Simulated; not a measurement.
# The cost of calculations on Si2H4O2ClF

Si2H4O2ClF (SMILES O[Si](F)(Cl)O[SiH3]) has 10 atoms, and is taken here as neutral and with spin multiplicity 1. A run at the CCSD(T)/def2-TZVPP level (275 basis functions) needed 3.7 s, on one NVIDIA H100 GPU and 2 threads of an AMD EPYC 7R13 (Zen 3).

Neighbour distances include: Si–Cl 2.02 Å, Si–F 1.58 Å, Si–O 1.60 to 1.65 Å, Si–H 1.48 Å. Single points, run with an electronic-structure code. Each one ran with one NVIDIA H100 GPU and 2 threads of an AMD EPYC 7R13 (Zen 3).

| Method | Basis | Energy (hartree) | Correlation energy (hartree) | HOMO–LUMO gap (eV) | Dipole (D) | Wall time | Notes |
| --- | --- | --- | --- | --- | --- | --- | --- |
| PBE-D4 | def2-TZVPP (275 functions) | −1291.56201 | – | 6.80 | 2.11 | 1.8 s | also forces |
| r²SCAN-D4 | def2-TZVPP (275 functions) | −1292.11694 | – | 7.67 | 2.17 | 2.1 s | also forces |
| PBE0-D4 | def2-TZVPP (275 functions) | −1291.66031 | – | 9.18 | – | 1.8 s |  |
| ωB97M-V | def2-TZVPP (275 functions) | −1292.18191 | – | 13.11 | 2.18 | 2.9 s | also forces |
| ωB97X-V | def2-TZVPP (275 functions) | −1292.06358 | – | 13.64 | – | 2.4 s |  |
| B2PLYP | def2-TZVPP (275 functions) | −1291.79611 | – | – | – | 2.2 s | 18 frozen orbitals |
| MP2 | def2-QZVPP (501 functions) | −1290.59730 | −1.24429 | – | – | 3.0 s | 18 frozen orbitals |
| CCSD(T) | def2-TZVPP (275 functions) | −1290.53097 | −1.22260 | – | – | 3.7 s | 18 frozen orbitals |

No ratio to PBE-D4/def2-TZVPP is drawn for the higher levels, because of different settings or a GPU on a shared host.

Another geometry was used too. Neighbour distances include: Si–Cl 2.03 Å, Si–F 1.58 Å, Si–O 1.59 to 1.64 Å, Si–H 1.48 Å. Single points, run with an electronic-structure code. Settings: def2-TZVPP (275 functions). Each run used 4 threads of an Arm Neoverse V2.

| Method | Energy (hartree) | Correlation energy (hartree) | HOMO–LUMO gap (eV) | Wall time | Notes |
| --- | --- | --- | --- | --- | --- |
| LDA | −1286.77979 | – | 6.67 | 1.4 s |  |
| RPA@PBE | −1291.04027 | −1.81149 | – | 6.0 s | 18 frozen orbitals |

With matching settings and hardware, RPA@PBE took about 4.5 times as long as LDA.

The CCSD(T)/def2-TZVPP run was launched with `dft run in.yaml --threads 2 --pin off --events-out ev --progress --plain --max-ram 31744MiB --backend cuda --devices 0, --max-vram 18GiB`.

Each time is the wall time of a single run on a host shared with other jobs, which makes it rough. Other jobs may have used the GPU too. The times of the program are those of a development build of December 2026. Unless noted, its times include a search for a lower state from other starts. Results belong to these settings; their convergence is not shown here.
